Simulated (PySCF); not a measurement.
The cost of calculations on C3H9FSSi

C3H9FSSi (SMILES FCSCC[SiH3]) has 15 atoms, and is taken here as neutral and with spin multiplicity 1. An NMR calculation at the PBE0/pcSseg-1 level (161 basis functions) took 13 s in PySCF, on 1 thread of an AMD EPYC 7B13 (Zen 3). Every run below took under a minute.

Neighbour distances include: C–S 1.81 to 1.84 Å, Si–C 1.91 Å, C–F 1.36 Å, C–C 1.51 Å. NMR calculation, computed with PySCF 2.14.0 (with in-house routines). Settings: pcSseg-1 (161 functions); density fitting. PBE0 took 13 s on 1 thread of an AMD EPYC 7B13 (Zen 3). Result: mean C shielding 142.9 ppm, mean H shielding 28.32 ppm, HOMO–LUMO gap 7.44 eV.

Another geometry was used too. Neighbour distances include: C–S 1.80 to 1.82 Å, Si–C 1.93 Å, C–F 1.36 Å, C–C 1.54 Å. Single point, run with PySCF 2.14.0 (with in-house routines). Settings: cc-pVDZ (137 functions); density fitting; continuum solvent, acetonitrile. M06-2X took 11 s on 1 thread of an AMD EPYC 7B13 (Zen 3). Result: energy −907.09553 hartree, HOMO–LUMO gap 9.71 eV, dipole 4.01 D.

Times are wall-clock times, each measured once on a shared host, where other jobs can slow it. Results belong to these settings; their convergence is not shown here.
